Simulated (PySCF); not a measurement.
# How long does B3LYP take for C3HO3?

C3HO3 (SMILES O=c1o[c-]co1) has 7 atoms, and is taken here with a charge of −1 and with spin multiplicity 1. A run at the B3LYP-D3(BJ)/ma-def2-TZVP level (216 basis functions) needed 7.8 s in PySCF, on 1 thread of an AMD EPYC 7B13 (Zen 3). Every run below took under ten seconds.

Neighbour distances: C–O 1.21 to 1.45 Å, C–C 1.35 Å, C–H 1.09 Å. Single points, computed with PySCF 2.14.0 (with in-house routines). Settings: ma-def2-TZVP (216 functions); density fitting. Each run used 1 thread of an AMD EPYC 7B13 (Zen 3).

| Method | Energy (hartree) | HOMO–LUMO gap (eV) | Wall time | Notes |
| --- | --- | --- | --- | --- |
| B3LYP-D3(BJ) | −340.72814 | 4.47 | 7.8 s |  |
| B97-2 | −340.59309 | 4.62 | 6.4 s |  |
| PBE0-D3(BJ) | −340.42306 | 6.03 | 5.8 s | continuum solvent, diethylether |

No ratio to B3LYP-D3(BJ) is drawn for PBE0-D3(BJ), since the runs differ in settings.

Times are wall-clock times, each measured once on a host shared with other jobs, which makes it rough. Results belong to these settings; their convergence is not shown here.
